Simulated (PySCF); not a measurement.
# C5H11B: results and run times by method

C5H11B (SMILES CB(C)C1CC1) has 17 atoms, and is taken here as neutral and with spin multiplicity 1. An NMR calculation at the PBE0/pcSseg-1 level (157 basis functions) finished in 23 s in PySCF, on 1 thread of an Intel Xeon Platinum 8259CL (Cascade Lake). Every run below took under a minute.

Neighbour distances: C–C 1.48 to 1.52 Å, B–C 1.55 to 1.58 Å, C–H 1.08 to 1.09 Å. NMR calculations with field gradients, run with PySCF 2.14.0 (with in-house routines). Settings: density fitting. Each one ran with 1 thread of an Intel Xeon Platinum 8259CL (Cascade Lake).

| Method | Basis | Mean C shielding (ppm) | Mean H shielding (ppm) | HOMO–LUMO gap (eV) | Wall time |
| --- | --- | --- | --- | --- | --- |
| BHandHLYP | 6-311G** (174 functions) | 178.7 | 31.58 | 10.09 | 26 s |
| PBE0 | pcSseg-1 (157 functions) | 173.8 | 30.94 | 7.76 | 23 s |

No ratio is drawn from the two times, since the runs differ in settings.

Times are wall-clock times, each measured once on a shared host, where other jobs can slow it. Results belong to these settings; their convergence is not shown here.
